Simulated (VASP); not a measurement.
# Timings for TmAs: PBE, r²SCAN and more

The system is a crystal of composition TmAs. A run at the r²SCAN+U level (2 atoms, 6×6×6 k mesh) needed 7.6 min in VASP, with 1 MPI rank on an AMD EPYC (Zen 5). Every run below took under ten minutes.

Cell: 2 atoms, space group Fm-3m, edges of 4.038 Å, angles of 60°, 23.28 Å³ per atom. Single points, run with VASP 6.6.1.

| Method | Basis | k mesh | Gap (eV) | Pressure (GPa) | Net moment (μB) | Wall time | Hardware | Notes |
| --- | --- | --- | --- | --- | --- | --- | --- | --- |
| PBE | PAW (As, Tm_3), 500 eV | 6×6×6 | none | 1.7 | – | 9.2 s | 1 MPI rank, AMD EPYC 7R13 (Zen 3) | no spin polarisation |
| PBEsol | PAW (As, Tm), 600 eV | 9×9×9 | none | 0.0 | 1.57 | 3.4 min | 1 MPI rank, AMD EPYC (Zen 5) | spin-polarised; also populations |
| r²SCAN+U | PAW (As, Tm), 800 eV | 6×6×6 | none | 3.1 | 1.80 | 7.6 min | 1 MPI rank, AMD EPYC (Zen 5) | U = 2.3 eV on Tm; spin-polarised; also populations and fields on a grid |

No ratio to PBE is drawn for r²SCAN+U, since the runs differ in hardware and settings. The time of r²SCAN+U includes a first step with PBE, which took 2.4 min.

Each step of the r²SCAN+U run was launched with `mpirun -np 1 vasp_std > vasp.out`.

Times are wall-clock times, each measured once on a shared host, where other jobs can slow it. Some runs may not have reached the lowest state. The results hold for the settings shown, and need not be converged.
